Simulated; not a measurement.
# CBClF at 6 levels of theory: results, times and hardware

CBClF has 4 atoms, and is taken here as neutral and with spin multiplicity 2. A run at the CCSD(T)/def2-TZVPP level (135 basis functions) finished in 38 s, on 2 threads of an Arm Neoverse N1.

Neighbour distances: C–Cl 2.14 Å, B–Cl 1.82 Å, B–F 1.30 Å, B–C 1.50 Å. Single points, run with an electronic-structure code. Settings: def2-TZVPP (135 functions); unrestricted. Each run used 2 threads of an Arm Neoverse N1.
- PBE-D4: 7.0 s; energy −622.61524 hartree
- r²SCAN-D4: 12 s; energy −622.87264 hartree
- B3LYP-D4: 6.0 s; energy −623.00283 hartree
- PBE0-D4: 7.0 s; energy −622.65287 hartree
- ωB97M-V: 16 s; energy −622.91456 hartree
- CCSD(T) (8 frozen orbitals): 38 s; energy −622.18713 hartree, correlation energy −0.69579 hartree

No ratio to PBE-D4 is drawn for the higher levels, because of different settings or searches for a lower state.

The CCSD(T) run was launched with `dft run in.yaml --threads 2 --pin off --events-out ev --progress --plain --max-ram 4352MiB`.

Each time is the wall time of a single run on a shared host, where other jobs can slow it. The times of the program are those of a development build of December 2026. Unless noted, its times include a search for a lower state from other starts. The results hold for the settings shown, and need not be converged.
